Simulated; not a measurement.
# What BHLYP and PBE0-DH cost for AlBH4S2

AlBH4S2 has 8 atoms, and is taken here with a charge of +1 and with spin multiplicity 2. A run at the PBE0-DH/def2-SVPD level (130 basis functions) took 53 s, on 2 threads of an Arm Neoverse V1.

Neighbour distances include: Al–S 2.19 Å, B–S 1.78 to 1.81 Å, S–H 1.35 Å, Al–H 1.58 Å. Single points, run with an electronic-structure code. Settings: unrestricted. Hardware for each run: 2 threads of an Arm Neoverse V1.

| Method | Basis | Energy (hartree) | Wall time | Notes |
| --- | --- | --- | --- | --- |
| BHLYP-D3(BJ) | aug-cc-pVTZ (288 functions) | −1065.83856 | 1.7 min |  |
| PBE0-DH | def2-SVPD (130 functions) | −1064.94671 | 53 s | 16 frozen orbitals; also forces |

No ratio is drawn from the two times, since the runs differ in settings.

The PBE0-DH/def2-SVPD run was launched with `dft run in.yaml --threads 2 --pin off --events-out ev --progress --plain --max-ram 4352MiB`.

Times are wall-clock times, each measured once on a shared host, where other jobs can slow it. The program was a development build of December 2026, and later builds may differ in speed. Unless noted, its times include a search for a lower state from other starts. Results belong to these settings; their convergence is not shown here.
